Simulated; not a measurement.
# Ti11PO24: results and run times by method

The system is a supercell of composition Ti11PO24. A run at the r²SCAN level (36 atoms, 3×3×2 k mesh) took 3.8 min, on 4 threads of an Arm Neoverse V1. Every run below took under ten minutes.

Starting cell: 36 atoms, edges of 6.494, 6.494 and 8.872 Å, angles of 90°, 10.39 Å³ per atom. Relaxation of the atoms, run with an electronic-structure code. Further output: populations, fields on a grid and field gradients. Settings: plane waves to 420 eV with PAW; a 3×3×2 k mesh; spin-polarised. PBE took 8.5 min on 4 threads of an Arm Neoverse V1. Result: no gap, net moment 0.59 μB.

Cell: 36 atoms, edges of 6.494, 6.494 and 8.872 Å, angles of 90°, 10.39 Å³ per atom. Its atoms' positions may differ from those above. Single point with forces, stress, populations and field gradients, computed with an electronic-structure code. Settings: plane waves to 500 eV with PAW; a 3×3×2 k mesh; spin-polarised. r²SCAN took 3.8 min on 4 threads of an Arm Neoverse V1. Result: no gap, pressure −5.5 GPa, largest force 0.241 eV/Å, net moment 0.65 μB.

The r²SCAN run was launched with `dft run input.yaml --threads 4 --pin off --max-ram 10240MiB --backend cpu --events-out ev --progress --plain --runs-dir out`.

Each time is the wall time of a single run on a shared host, where other jobs can slow it. The program was a development build of December 2026, and later builds may differ in speed. With spin, its times can include a search for a lower state. The results hold for the settings shown, and need not be converged.
